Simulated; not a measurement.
# Timings for AlSi2NH8S: PBE, CCSD(T) and more

AlSi2NH8S has 13 atoms, and is taken here as neutral and with spin multiplicity 1. A run at the CCSD(T)/def2-TZVPP level (311 basis functions) needed 3.1 min, on 4 threads of an AMD EPYC 9R45 (Zen 5). Every run below took under five minutes.

Neighbour distances include: Si–S 2.28 Å, Al–S 2.50 Å, Al–Si 2.40 to 2.45 Å, Si–N 1.73 Å. Single points, run with an electronic-structure code. Each one ran with 4 threads of an AMD EPYC 9R45 (Zen 5).

| Method | Basis | Energy (hartree) | Correlation energy (hartree) | HOMO–LUMO gap (eV) | Dipole (D) | Wall time | Notes |
| --- | --- | --- | --- | --- | --- | --- | --- |
| PBE-D4 | def2-TZVPP (311 functions) | −1278.60459 | – | 4.09 | 1.39 | 1.4 s | also forces |
| r²SCAN-D4 | def2-TZVPP (311 functions) | −1279.14013 | – | 4.59 | 1.41 | 2.4 s | also forces |
| PBE0-D4 | def2-TZVPP (311 functions) | −1278.72421 | – | 5.98 | – | 1.9 s |  |
| ωB97M-V | def2-TZVPP (311 functions) | −1279.15475 | – | 9.54 | 1.21 | 6.0 s | also forces |
| ωB97X-V | def2-TZVPP (311 functions) | −1279.06677 | – | 10.05 | – | 4.2 s |  |
| B2PLYP | def2-TZVPP (311 functions) | −1278.73631 | – | – | – | 3.0 s | 21 frozen orbitals |
| MP2 | def2-QZVPP (577 functions) | −1277.34776 | −0.78438 | – | – | 12 s | 21 frozen orbitals |
| CCSD(T) | def2-TZVPP (311 functions) | −1277.36027 | −0.83561 | – | – | 3.1 min | 21 frozen orbitals |

At the same numerical settings on the same kind of machine, r²SCAN-D4/def2-TZVPP took about 1.7 times as long as PBE-D4/def2-TZVPP, and ωB97M-V/def2-TZVPP about 4.3 times. No ratio to PBE-D4/def2-TZVPP is drawn for the other higher levels, since the runs differ in settings.

The CCSD(T)/def2-TZVPP run was launched with `dft run in.yaml --threads 4 --pin off --events-out ev --progress --plain --max-ram 10444MiB`.

Times are wall-clock times, each measured once on a shared host, where other jobs can slow it. The program was a development build of December 2026, and later builds may differ in speed. Unless noted, its times include a search for a lower state from other starts. Results belong to these settings; their convergence is not shown here.
